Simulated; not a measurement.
Timings for C5H9BSi: HF and r²SCAN

C5H9BSi (SMILES BC1=CCC=C1[SiH3]) has 16 atoms, and is taken here as neutral and with spin multiplicity 1. A run at the r²SCAN-D4/def2-SVP level (147 basis functions) took 10 s, on 2 threads of an AMD EPYC (Zen 3). Every run below took under a minute.

Neighbour distances include: Si–C 1.87 Å, C–C 1.34 to 1.49 Å, B–C 1.53 Å, Si–H 1.47 Å. Single points, run with an electronic-structure code. Each one ran with 2 threads of an AMD EPYC (Zen 3).

Method     Basis                     Energy (hartree)  HOMO–LUMO gap (eV)  Wall time  Notes
r²SCAN-D4  def2-SVP (147 functions)  −509.81249        3.30                10 s       no search from other starts
HF         STO-3G (48 functions)     −502.19408        –                   1.7 s

No cost ratio is given, since the runs differ in settings.

The r²SCAN-D4/def2-SVP run was launched with:
    dft run input.yaml --threads 2 --pin off --max-ram 5220MiB --events-out events.jsonl --progress --plain --runs-dir runs

Times are wall-clock times, each measured once on a host shared with other jobs, which makes it rough. The times of the program are those of a development build of December 2026. Unless noted, its times include a search for a lower state from other starts. The results hold for the settings shown, and need not be converged.
